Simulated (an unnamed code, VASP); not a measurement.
# The cost of calculations on Ba4Mg4Se4O4

The system is an interface cell of composition Ba4Mg4Se4O4. A run at the HSE06 level (16 atoms, 6×6×1 k mesh) finished in 13 s in the unnamed code, on one NVIDIA H100 GPU and 2 threads of an AMD EPYC 7R13 (Zen 3).

Cell: 16 atoms, edges of 3.941, 3.941 and 22.047 Å, angles of 90°. Single points, computed with the unnamed code. Settings: no spin polarisation. Each one ran with one NVIDIA H100 GPU and 2 threads of an AMD EPYC 7R13 (Zen 3).
- r²SCAN (plane waves to 500 eV with PAW (an earlier set); 6×6×2 mesh; also forces): 3.6 s; gap 0.48 eV, largest force 0.100 eV/Å
- HSE06 (plane waves to 420 eV with PAW (an earlier set); 6×6×1 mesh): 13 s; gap 1.01 eV

No cost ratio is given, since the runs differ in settings.

The cell is the same as above. Single points with forces and stress, run with VASP 6.6.1. Settings: a 6×6×2 k mesh; no spin polarisation.
- PBE (plane waves to 520 eV with PAW (Ba_sv, Mg, O, Se); also fields on a grid): gap 0.23 eV, largest force 0.124 eV/Å
- r²SCAN (plane waves to 580 eV with PAW (Ba_sv, Mg, O, Se)): gap 0.41 eV, largest force 0.155 eV/Å

r²SCAN includes a first step with PBE.

Each step of the r²SCAN (VASP) run was launched with `mpirun -np 1 vasp_std > vasp.out`.

Each time is the wall time of a single run on a shared host, where other jobs can slow it. Other jobs may have used the GPU too. The times of the unnamed code are those of a development build of December 2026. Gaps lie between the cell's highest filled and lowest empty level on the k mesh. Results belong to these settings; their convergence is not shown here.
